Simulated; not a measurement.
# GdAg2Cd: results and run times by method

The system is a crystal of composition GdAg2Cd. A relaxation of cell and atoms at the r²SCAN level (4 atoms, 12×12×12 k mesh) finished in 5.0 min, on 1 thread of an Arm Neoverse V2. Every run below took under ten minutes.

Starting cell: 4 atoms, space group Fm-3m, edges of 4.947 Å, angles of 60°, 21.40 Å³ per atom. Relaxations of cell and atoms, run with an electronic-structure code. Further output: populations. Settings: a 12×12×12 k mesh; spin-polarised.

| Method | Basis | Relaxed volume (Å³/atom) | Gap (eV) | Net moment (μB) | Wall time | Hardware |
| --- | --- | --- | --- | --- | --- | --- |
| PBE | PAW, 420 eV | 22.05 | none | 7.39 | 3.8 min | 1 thread, Intel Xeon Platinum 8259CL (Cascade Lake) |
| r²SCAN | PAW, 500 eV | 21.34 | none | 7.65 | 5.0 min | 1 thread, Arm Neoverse V2 |

No ratio is drawn from the two times, since the runs differ in hardware and settings.

The r²SCAN run was launched with `dft run input.yaml --threads 1 --pin off --max-ram 2560MiB --backend cpu --events-out ev --progress --plain --runs-dir out`.

Each time is the wall time of a single run on a host shared with other jobs, which makes it rough. The program was a development build of December 2026, and later builds may differ in speed. With spin, its times can include a search for a lower state. Some runs may not have reached the lowest state. Results belong to these settings; their convergence is not shown here.
